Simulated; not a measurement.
# C4H7B2N: results and run times by method

C4H7B2N (SMILES Bc1c[nH]cc1B) has 14 atoms, and is taken here as neutral and with spin multiplicity 1. A run at the CCSD(T)/def2-SVP level (133 basis functions) needed 25 s, on 2 threads of an Intel Xeon Platinum 8259CL (Cascade Lake). Every run below took under a minute.

Neighbour distances include: C–N 1.37 Å, C–C 1.39 to 1.47 Å, B–C 1.53 Å, N–H 1.01 Å. Single points, run with an electronic-structure code. Each run used 2 threads of an Intel Xeon Platinum 8259CL (Cascade Lake).
- MP2 (def2-TZVPP, 315 functions; 7 frozen orbitals): 14 s; energy −260.46423 hartree, correlation energy −1.03322 hartree
- CCSD(T) (def2-SVP, 133 functions; 7 frozen orbitals): 25 s; energy −260.08679 hartree, correlation energy −0.93857 hartree

No ratio is drawn from the two times, since the runs differ in settings.

Another geometry was used too. Neighbour distances include: C–N 1.36 Å, C–C 1.38 to 1.45 Å, B–C 1.53 Å, N–H 1.01 Å. Single point, run with an electronic-structure code. Settings: def2-SVP (133 functions); no search from other starts. r²SCAN-D4 took 2.2 s on 2 threads of an Intel Xeon Platinum 8259CL (Cascade Lake). Result: energy −260.70144 hartree, HOMO–LUMO gap 3.92 eV.

The CCSD(T)/def2-SVP run was launched with `dft run input.yaml --threads 2 --pin off --max-ram 5220MiB --events-out events.jsonl --progress --plain --runs-dir runs`.

Each time is the wall time of a single run on a shared host, where other jobs can slow it. The times of the program are those of a development build of December 2026. Unless noted, its times include a search for a lower state from other starts. The results hold for the settings shown, and need not be converged.
